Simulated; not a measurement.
# What LDA and CCSD(T) cost for C8H8O2

C8H8O2 (SMILES Cc1ccccc1C(=O)O) has 18 atoms, and is taken here as neutral and with spin multiplicity 1. A run at the CCSD(T)/def2-TZVPP level (422 basis functions) needed 37 s, on one NVIDIA H100 GPU and 2 threads of an AMD EPYC 7R13 (Zen 3).

Neighbour distances: C–O 1.21 to 1.34 Å, C–C 1.38 to 1.50 Å, O–H 0.97 Å, C–H 1.08 to 1.09 Å. Single points, computed with an electronic-structure code. Each run used one NVIDIA H100 GPU and 2 threads of an AMD EPYC 7R13 (Zen 3).

| Method | Basis | Energy (hartree) | Correlation energy (hartree) | HOMO–LUMO gap (eV) | Dipole (D) | Wall time | Notes |
| --- | --- | --- | --- | --- | --- | --- | --- |
| LDA | def2-TZVPP (422 functions) | −456.41189 | – | 4.02 | – | 2.6 s |  |
| revPBE-D4 | def2-TZVPP (422 functions) | −460.24679 | – | 4.10 | – | 2.2 s |  |
| B97M-V | def2-TZVPP (422 functions) | −460.29911 | – | 4.43 | – | 5.5 s |  |
| r²SCAN-D4 | def2-TZVPP (422 functions) | −460.07535 | – | 4.38 | 2.13 | 3.8 s | also forces |
| HSE06-D4 | def2-TZVPP (422 functions) | −459.78117 | – | 5.15 | – | 4.0 s |  |
| PBE0-D4 | def2-TZVPP (422 functions) | −459.80637 | – | 5.91 | – | 3.6 s |  |
| r²SCANh-D4 | def2-TZVPP (422 functions) | −460.05096 | – | 5.06 | – | 5.5 s |  |
| PBE-QIDH | def2-TZVPP (422 functions) | −459.71684 | – | – | – | 8.5 s | 10 frozen orbitals |
| MP2 | def2-QZVPP (810 functions) | −459.40180 | −1.84933 | – | – | 8.5 s | 10 frozen orbitals |
| RPA@PBE | def2-TZVPP (422 functions) | −460.13788 | −2.70361 | – | – | 4.3 s | 10 frozen orbitals |
| CCSD(T) | def2-TZVPP (422 functions) | −459.37888 | −1.84567 | – | – | 37 s | 10 frozen orbitals |

No ratio to LDA/def2-TZVPP is drawn for the higher levels, because of different settings or a GPU on a shared host.

The CCSD(T)/def2-TZVPP run was launched with `dft run in.yaml --threads 2 --pin off --events-out ev --progress --plain --max-ram 22528MiB --backend cuda --devices 0, --max-vram 18GiB`.

Each time is the wall time of a single run on a shared host, where other jobs can slow it. Other jobs may have used the GPU too. The times of the program are those of a development build of December 2026. Unless noted, its times include a search for a lower state from other starts. The results hold for the settings shown, and need not be converged.
